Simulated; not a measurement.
AlSiAsH2 at 2 levels of theory: results, times and hardware

AlSiAsH2 (SMILES [AlH+][Si-]=[AsH]) has 5 atoms, and is taken here as neutral and with spin multiplicity 1. A run at the r²SCAN-D4/def2-SVP level (78 basis functions) needed 1.4 s, on 1 thread of an Intel Xeon 6975P-C (Granite Rapids). Every run below took under ten seconds.

Neighbour distances: Si–As 2.25 Å, Al–Si 2.39 Å, As–H 1.52 Å, Al–H 1.65 Å. Single points, computed with an electronic-structure code. Each run used 1 thread of an Intel Xeon 6975P-C (Granite Rapids).

Method     Basis                    Energy (hartree)  HOMO–LUMO gap (eV)  Wall time  Notes
r²SCAN-D4  def2-SVP (78 functions)  −2768.41431       1.14                1.4 s      no search from other starts
HF         STO-3G (38 functions)    −2734.90746       –                   0.18 s

No cost ratio is given, since the runs differ in settings.

The r²SCAN-D4/def2-SVP run was launched with:
    dft run input.yaml --threads 1 --pin off --max-ram 2610MiB --events-out events.jsonl --progress --plain --runs-dir runs

Times are wall-clock times, each measured once on a host shared with other jobs, which makes it rough. The program was a development build of December 2026, and later builds may differ in speed. Unless noted, its times include a search for a lower state from other starts. The results hold for the settings shown, and need not be converged.
